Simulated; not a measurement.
# The cost of calculations on TaOF4

TaOF4 has 6 atoms, and is taken here with a charge of −1 and with spin multiplicity 3, which need not be its ground state. A run at the PBE0-D4/def2-TZVPD level (243 basis functions) took 23 s, on 4 threads of an Arm Neoverse V2. Every run below took under a minute.

Neighbour distances: Ta–F 1.95 Å, Ta–O 1.75 Å. Single points, computed with an electronic-structure code. Settings: def2-TZVPD (243 functions); unrestricted; no search from other starts; core potential. Each one ran with 4 threads of an Arm Neoverse V2.
- PBE-D4 (started from an earlier run): 41 s; energy −531.66603 hartree
- r²SCAN-D4 (started from an earlier run): 26 s; energy −531.91522 hartree
- PBE0-D4: 23 s; energy −531.60091 hartree

No ratio to PBE-D4 is drawn for r²SCAN-D4 or PBE0-D4, because of different settings or a start from an earlier run. The highest filled level lies above zero in at least one run, where the extra charge is then held only by the finite basis.

The PBE0-D4 run was launched with `dft run in.yaml --threads 4 --pin off --events-out ev --progress --plain --max-ram 3916MiB`.

Times are wall-clock times, each measured once on a host shared with other jobs, which makes it rough. The program was a development build of December 2026, and later builds may differ in speed. The results hold for the settings shown, and need not be converged.
